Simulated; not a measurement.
# C2H5ClGeSi at 3 levels of theory: results, times and hardware

C2H5ClGeSi (SMILES C#[C][GeH2][SiH2]Cl) has 10 atoms, and is taken here as neutral and with spin multiplicity 1. A run at the CCSD(T)/def2-SVP level (121 basis functions) took 28 s, on 2 threads of an Intel Xeon at 2.5 GHz (Skylake/Cascade Lake). Every run below took under a minute.

Neighbour distances include: Ge–Si 2.38 Å, Ge–C 1.90 Å, Si–Cl 2.08 Å, C–C 1.22 Å. Single points, computed with an electronic-structure code. Hardware for each run: 2 threads of an Intel Xeon at 2.5 GHz (Skylake/Cascade Lake).

| Method | Basis | Energy (hartree) | Correlation energy (hartree) | Wall time | Notes |
| --- | --- | --- | --- | --- | --- |
| MP2 | def2-TZVPP (264 functions) | −2903.35926 | −0.86792 | 20 s | 21 frozen orbitals |
| CCSD(T) | def2-SVP (121 functions) | −2902.65365 | −0.77852 | 28 s | 21 frozen orbitals |

No cost ratio is given, since the runs differ in settings.

Another geometry was used too. Neighbour distances include: Ge–Si 2.34 Å, Ge–C 1.90 Å, Si–Cl 2.01 Å, C–C 1.20 Å. Single point, computed with an electronic-structure code. Settings: def2-SVP (121 functions); no search from other starts. r²SCAN-D4 took 3.6 s on 2 threads of an Intel Xeon at 2.5 GHz (Skylake/Cascade Lake). Result: energy −2905.22204 hartree, HOMO–LUMO gap 5.94 eV.

The CCSD(T)/def2-SVP run was launched with `dft run input.yaml --threads 2 --pin off --max-ram 5220MiB --events-out events.jsonl --progress --plain --runs-dir runs`.

Each time is the wall time of a single run on a host shared with other jobs, which makes it rough. The program was a development build of December 2026, and later builds may differ in speed. Unless noted, its times include a search for a lower state from other starts. Results belong to these settings; their convergence is not shown here.
